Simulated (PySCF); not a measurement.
# How long does B2PLYP take for AlH2SBr?

AlH2SBr (SMILES [SH][AlH][Br]) has 5 atoms, and is taken here as neutral and with spin multiplicity 1. A run at the B2PLYP/def2-TZVP level (134 basis functions) took 44 s in PySCF, on 1 thread of an Intel Xeon at 2.5 GHz (Skylake/Cascade Lake). Every run below took under a minute.

Neighbour distances: Al–Br 2.25 Å, Al–S 2.17 Å, S–H 1.34 Å, Al–H 1.57 Å. Single points, computed with PySCF 2.14.0. Hardware for each run: 1 thread of an Intel Xeon at 2.5 GHz (Skylake/Cascade Lake).

| Method | Basis | Energy (hartree) | HOMO–LUMO gap (eV) | Dipole (D) | Wall time | Notes |
| --- | --- | --- | --- | --- | --- | --- |
| HF | def2-SVP (78 functions) | −3212.63006 | 12.28 | 0.14 | 14 s | also forces |
| B3LYP | 6-31G* (77 functions) | −3215.81513 | 6.20 | 0.12 | 48 s | Cartesian functions; also forces |
| PBE0 | def2-SVP (78 functions) | −3215.01968 | 6.69 | 0.15 | 34 s | also forces |
| B2PLYP | def2-TZVP (134 functions) | −3215.47838 | – | – | 44 s | 19 frozen orbitals |

On like hardware and at like settings, PBE0/def2-SVP took about 2.5 times as long as HF/def2-SVP. No ratio to HF/def2-SVP is drawn for B3LYP/6-31G* or B2PLYP/def2-TZVP, since the runs differ in settings.

The B2PLYP/def2-TZVP run was launched with `OMP_NUM_THREADS=1 python calc.py`.

Times are wall-clock times, each measured once on a host shared with other jobs, which makes it rough. The results hold for the settings shown, and need not be converged.
